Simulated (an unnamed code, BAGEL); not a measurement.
# Timings for CH7AlO: HF and r²SCAN

CH7AlO (SMILES C[OH+][AlH3-]) has 10 atoms, and is taken here as neutral and with spin multiplicity 3, which need not be its ground state. A run at the r²SCAN/x2c-TZVPall level (141 basis functions) took 80 s in the unnamed code, on 1 thread of an Arm Neoverse N1.

Neighbour distances include: Al–O 1.99 Å, C–O 1.43 Å, Al–H 1.60 Å, O–H 0.96 Å. Single point, computed with the unnamed code. Settings: x2c-TZVPall (141 functions); unrestricted. r²SCAN took 80 s on 1 thread of an Arm Neoverse N1. Result: energy −360.21001 hartree.

The geometry is the same as above. Single point, computed with BAGEL 1.2.2. Settings: 6-311+G** (116 functions); unrestricted; density fitting with qzvpp-jkfit. HF took 7.2 s on 1 thread of an Arm Neoverse V1. Result: energy −358.51883 hartree, dipole 5.36 D.

The r²SCAN/x2c-TZVPall run was launched with `dft run in.yaml --threads 1 --pin off --max-ram 2610MiB --events-out events.jsonl --progress --plain --runs-dir runs`.

Each time is the wall time of a single run on a shared host, where other jobs can slow it. The unnamed code was a development build of December 2026, and later builds may differ in speed. Unless noted, its times include a search for a lower state from other starts. The results hold for the settings shown, and need not be converged.
